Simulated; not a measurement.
# Timings for C2H7GaS: BLYP, CCSD(T) and more

C2H7GaS (SMILES C[CH2][GaH][SH]) has 11 atoms, and is taken here as neutral and with spin multiplicity 1. A run at the CCSD(T)/def2-TZVPP level (250 basis functions) needed 2.2 min, on 4 threads of an Arm Neoverse V2.

Neighbour distances include: Ga–S 2.21 Å, Ga–C 1.97 Å, C–C 1.52 Å, Ga–H 1.56 Å. Single points, run with an electronic-structure code. Hardware for each run: 4 threads of an Arm Neoverse V2.

| Method | Basis | Energy (hartree) | Correlation energy (hartree) | HOMO–LUMO gap (eV) | Dipole (D) | Wall time | Notes |
| --- | --- | --- | --- | --- | --- | --- | --- |
| BLYP-D4 | def2-TZVPP (250 functions) | −2403.57731 | – | 4.41 | – | 1.8 s |  |
| revPBE-D4 | def2-TZVPP (250 functions) | −2403.33282 | – | 4.57 | – | 1.8 s |  |
| B97M-V | def2-TZVPP (250 functions) | −2403.08137 | – | 4.93 | – | 9.0 s |  |
| r²SCAN-D4 | def2-TZVPP (250 functions) | −2403.46064 | – | 5.03 | 2.15 | 4.3 s | also forces |
| CAM-B3LYP-D4 | def2-TZVPP (250 functions) | −2403.63376 | – | 8.64 | – | 3.2 s |  |
| HSE06-D4 | def2-TZVPP (250 functions) | −2403.04794 | – | 5.68 | – | 2.9 s |  |
| PBE0-D4 | def2-TZVPP (250 functions) | −2403.06177 | – | 6.45 | – | 2.7 s |  |
| B2PLYP | def2-TZVPP (250 functions) | −2402.97436 | – | – | – | 5.0 s | 16 frozen orbitals |
| MP2 | def2-QZVPP (483 functions) | −2401.77471 | −1.05247 | – | – | 20 s | 16 frozen orbitals |
| RPA@PBE | def2-TZVPP (250 functions) | −2401.88346 | −1.27860 | – | – | 4.5 s | 16 frozen orbitals |
| CCSD(T) | def2-TZVPP (250 functions) | −2401.50958 | −0.84253 | – | – | 2.2 min | 16 frozen orbitals |

With matching settings and hardware, B2PLYP/def2-TZVPP took about 2.8 times as long as BLYP-D4/def2-TZVPP, RPA@PBE/def2-TZVPP about 2.5 times and CCSD(T)/def2-TZVPP about 72 times. No ratio to BLYP-D4/def2-TZVPP is drawn for r²SCAN-D4/def2-TZVPP or MP2/def2-QZVPP, since the runs differ in settings.

The CCSD(T)/def2-TZVPP run was launched with `dft run in.yaml --threads 4 --pin off --events-out ev --progress --plain --max-ram 10444MiB`.

Each time is the wall time of a single run on a host shared with other jobs, which makes it rough. The times of the program are those of a development build of December 2026. Unless noted, its times include a search for a lower state from other starts. The results hold for the settings shown, and need not be converged.
